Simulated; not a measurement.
# GeH4OClF: results and run times by method

GeH4OClF has 8 atoms, and is taken here as neutral and with spin multiplicity 1. A geometry optimisation at the B3LYP-D4/def2-SVP level (98 basis functions) finished in 66 s, on 2 threads of an Arm Neoverse V2.

Neighbour distances at the start include: Ge–Cl 2.16 Å, Ge–F 1.74 Å, Ge–O 1.77 Å, Ge–H 1.52 Å. No bond of normal length joins GeH2OClF and H2, which come within 2.22 Å. Geometry optimisation, run with an electronic-structure code. Settings: def2-SVP (98 functions). B3LYP-D4 took 66 s on 2 threads of an Arm Neoverse V2. Result: energy −2714.27068 hartree, dipole 0.87 D.

Neighbour distances at the start include: Ge–Cl 2.21 Å, Ge–F 1.76 Å, Ge–O 1.78 Å, Ge–H 1.54 Å. No bond of normal length joins GeH2OClF and H2, which come within 2.58 Å. Geometry optimisation, computed with an electronic-structure code. Settings: def2-SVP (98 functions). revPBE-D4 took 21 s on 2 threads of an Arm Neoverse N1. Result: energy −2713.90986 hartree, dipole 1.02 D.

The B3LYP-D4 run was launched with `dft run input.yaml --threads 2 --pin off --max-ram 3072MiB --backend cpu --events-out ev --progress --plain --runs-dir out`.

Times are wall-clock times, each measured once on a shared host, where other jobs can slow it. The times of the program are those of a development build of December 2026. Unless noted, its times include a search for a lower state from other starts. The results hold for the settings shown, and need not be converged.
